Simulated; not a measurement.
# How long does CCSD(T) take for C2H5BS?

C2H5BS has 9 atoms, and is taken here as neutral and with spin multiplicity 1. A run at the CCSD(T)/def2-TZVPP level (205 basis functions) needed 71 s, on 2 threads of an Arm Neoverse V2. Every run below took under five minutes.

Neighbour distances include: C–S 1.73 to 1.82 Å, B–S 2.34 Å, B–C 1.46 to 1.62 Å, S–H 1.38 Å. Single points, computed with an electronic-structure code. Settings: def2-TZVPP (205 functions). Hardware for each run: 2 threads of an Arm Neoverse V2.
- PBE-D4: 2.6 s; energy −501.91969 hartree
- r²SCAN-D4: 5.5 s; energy −502.14022 hartree
- B3LYP-D4: 3.4 s; energy −502.26831 hartree
- PBE0-D4: 3.5 s; energy −501.96763 hartree, HOMO–LUMO gap 5.65 eV
- ωB97M-V: 11 s; energy −502.15333 hartree
- CCSD(T) (8 frozen orbitals): 71 s; energy −501.51047 hartree, correlation energy −0.69154 hartree

At the same numerical settings on the same kind of machine, r²SCAN-D4 took about 2.1 times as long as PBE-D4, ωB97M-V about 4.0 times and CCSD(T) about 27 times.

The CCSD(T) run was launched with `dft run in.yaml --threads 2 --pin off --events-out ev --progress --plain --max-ram 4352MiB`.

Each time is the wall time of a single run on a shared host, where other jobs can slow it. The program was a development build of December 2026, and later builds may differ in speed. Unless noted, its times include a search for a lower state from other starts. The results hold for the settings shown, and need not be converged.
